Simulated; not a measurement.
# How long does r²SCAN take for C2PS?

C2PS (SMILES [S-]C1=C=P1) has 4 atoms, and is taken here with a charge of −1 and with spin multiplicity 1. A run at the r²SCAN-D4/def2-SVPD level (91 basis functions) finished in 3.9 s, on 1 thread of an AMD EPYC (Zen 3). Every run below took under ten seconds.

Neighbour distances: C–S 1.64 Å, C–P 1.77 Å, C–C 1.40 Å. Single points, computed with an electronic-structure code. Each run used 1 thread of an AMD EPYC (Zen 3).

| Method | Basis | Energy (hartree) | Wall time | Notes |
| --- | --- | --- | --- | --- |
| r²SCAN-D4 | def2-SVPD (91 functions) | −815.32914 | 3.9 s | no search from other starts |
| HF | STO-3G (28 functions) | −804.59565 | 0.64 s |  |

No ratio is drawn from the two times, since the runs differ in settings.

The r²SCAN-D4/def2-SVPD run was launched with `dft run input.yaml --threads 1 --pin off --max-ram 2610MiB --events-out events.jsonl --progress --plain --runs-dir runs`.

Times are wall-clock times, each measured once on a shared host, where other jobs can slow it. The times of the program are those of a development build of December 2026. Unless noted, its times include a search for a lower state from other starts. The results hold for the settings shown, and need not be converged.
